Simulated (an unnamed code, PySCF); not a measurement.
# What r²SCAN and CCSD(T) cost for C3H10OSi2

C3H10OSi2 (SMILES [SiH3]O[SiH]1CCC1) has 16 atoms, and is taken here as neutral and with spin multiplicity 1. A run at the CCSD(T)/def2-SVP level (142 basis functions) needed 19 s in the unnamed code, on 4 threads of an Arm Neoverse V2.

Neighbour distances include: Si–O 1.67 to 1.68 Å, Si–C 1.90 Å, C–C 1.56 Å, Si–H 1.50 to 1.51 Å. Single points, run with the unnamed code. Hardware for each run: 4 threads of an Arm Neoverse V2.
- MP2 (def2-TZVPP, 348 functions; 14 frozen orbitals): 7.8 s; energy −773.32647 hartree, correlation energy −0.99686 hartree
- CCSD(T) (def2-SVP, 142 functions; 14 frozen orbitals): 19 s; energy −772.79184 hartree, correlation energy −0.89890 hartree

No ratio is drawn from the two times, since the runs differ in settings.

Another geometry was used too. Neighbour distances include: Si–O 1.62 Å, Si–C 1.91 Å, C–C 1.54 Å, Si–H 1.46 Å. TDDFT calculation with polarisability and fields on a grid, run with PySCF 2.14.0 (with in-house routines). Settings: def2-SVPD (211 functions); density fitting; PBE0 (6 singlets and 2 triplets). Result: lowest singlet excitation 6.56 eV, HOMO–LUMO gap 7.66 eV.

Neighbour distances include: Si–O 1.62 Å, Si–C 1.91 Å, C–C 1.54 Å, Si–H 1.46 Å. Single point, run with the unnamed code. Settings: def2-SVP (142 functions); no search from other starts. r²SCAN-D4 took 2.2 s on 4 threads of an Arm Neoverse V2. Result: energy −774.10538 hartree.

The CCSD(T)/def2-SVP run was launched with `dft run input.yaml --threads 4 --pin off --max-ram 7830MiB --events-out events.jsonl --progress --plain --runs-dir runs`.

Times are wall-clock times, each measured once on a shared host, where other jobs can slow it. The times of the unnamed code are those of a development build of December 2026. Unless noted, its times include a search for a lower state from other starts. Results belong to these settings; their convergence is not shown here.
